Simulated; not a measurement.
# IrPt: results and run times by method

The system is a crystal of composition IrPt. A relaxation of cell and atoms at the r²SCAN level (4 atoms, 12×12×8 k mesh) finished in 2.1 min, on 1 thread of an Arm Neoverse V2. Every run below took under five minutes.

Starting cell: 4 atoms, space group P6_3/mmc, edges of 3.894, 3.894 and 5.287 Å, angles of 90°, 90° and 120°, 17.35 Å³ per atom. Relaxation of cell and atoms, computed with an electronic-structure code. Settings: plane waves to 500 eV with PAW; a 12×12×8 k mesh; no spin polarisation. r²SCAN took 2.1 min on 1 thread of an Arm Neoverse V2. Result: relaxed volume 17.34 Å³/atom, no gap.

Starting cell: 4 atoms, space group P6_3/mmc, edges of 4.144, 4.144 and 5.466 Å, angles of 90°, 90° and 120°, 20.33 Å³ per atom. Relaxation of cell and atoms, computed with an electronic-structure code. Settings: plane waves to 420 eV with PAW; a 6×6×4 k mesh; no spin polarisation. PBEsol took 18 s on 1 thread of an Arm Neoverse V1. Result: relaxed volume 17.09 Å³/atom, no gap.

The r²SCAN run was launched with `dft run input.yaml --threads 1 --pin off --max-ram 2560MiB --backend cpu --events-out ev --progress --plain --runs-dir out`.

Times are wall-clock times, each measured once on a host shared with other jobs, which makes it rough. The program was a development build of December 2026, and later builds may differ in speed. Results belong to these settings; their convergence is not shown here.
